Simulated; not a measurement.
# What HF and r²SCAN cost for C2H4BI

C2H4BI (SMILES BC=CI) has 8 atoms, and is taken here as neutral and with spin multiplicity 1. A run at the r²SCAN-D4/def2-SVP level (88 basis functions) took 2.7 s, on 1 thread of an Arm Neoverse V1.

Neighbour distances include: C–I 2.11 Å, C–C 1.33 Å, B–C 1.54 Å, C–H 1.08 Å. Single points, run with an electronic-structure code. Hardware for each run: 1 thread of an Arm Neoverse V1.

| Method | Basis | Energy (hartree) | Wall time | Notes |
| --- | --- | --- | --- | --- |
| r²SCAN-D4 | def2-SVP (88 functions) | −401.08664 | 2.7 s | no search from other starts; core potential |
| HF | STO-3G (46 functions) | −6952.14878 | 0.50 s |  |

No cost ratio is given, since the runs differ in settings.

The r²SCAN-D4/def2-SVP run was launched with `dft run input.yaml --threads 1 --pin off --max-ram 2610MiB --events-out events.jsonl --progress --plain --runs-dir runs`.

Each time is the wall time of a single run on a shared host, where other jobs can slow it. The program was a development build of December 2026, and later builds may differ in speed. Unless noted, its times include a search for a lower state from other starts. The results hold for the settings shown, and need not be converged.
